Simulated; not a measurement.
# Timings for C2H5LiSi: PBE, CCSD(T) and more

C2H5LiSi has 9 atoms, and is taken here as neutral and with spin multiplicity 1. A run at the CCSD(T)/def2-TZVPP level (193 basis functions) finished in 42 s, on 2 threads of an Arm Neoverse V1. Every run below took under a minute.

Neighbour distances include: Si–C 1.70 to 1.88 Å, Li–Si 2.54 Å, Li–C 1.91 Å, Si–H 1.52 Å. Single points, computed with an electronic-structure code. Settings: def2-TZVPP (193 functions). Each one ran with 2 threads of an Arm Neoverse V1.
- PBE-D4: 2.3 s; energy −375.93343 hartree
- r²SCAN-D4: 4.8 s; energy −376.13283 hartree
- B3LYP-D4: 2.9 s; energy −376.25668 hartree
- PBE0-D4: 3.1 s; energy −375.97395 hartree, HOMO–LUMO gap 4.56 eV
- ωB97M-V: 10 s; energy −376.13543 hartree
- CCSD(T) (7 frozen orbitals): 42 s; energy −375.57115 hartree, correlation energy −0.57658 hartree

With matching settings and hardware, r²SCAN-D4 took about 2.1 times as long as PBE-D4, ωB97M-V about 4.3 times and CCSD(T) about 18 times.

The CCSD(T) run was launched with `dft run in.yaml --threads 2 --pin off --events-out ev --progress --plain --max-ram 4352MiB`.

Times are wall-clock times, each measured once on a shared host, where other jobs can slow it. The times of the program are those of a development build of December 2026. Unless noted, its times include a search for a lower state from other starts. The results hold for the settings shown, and need not be converged.
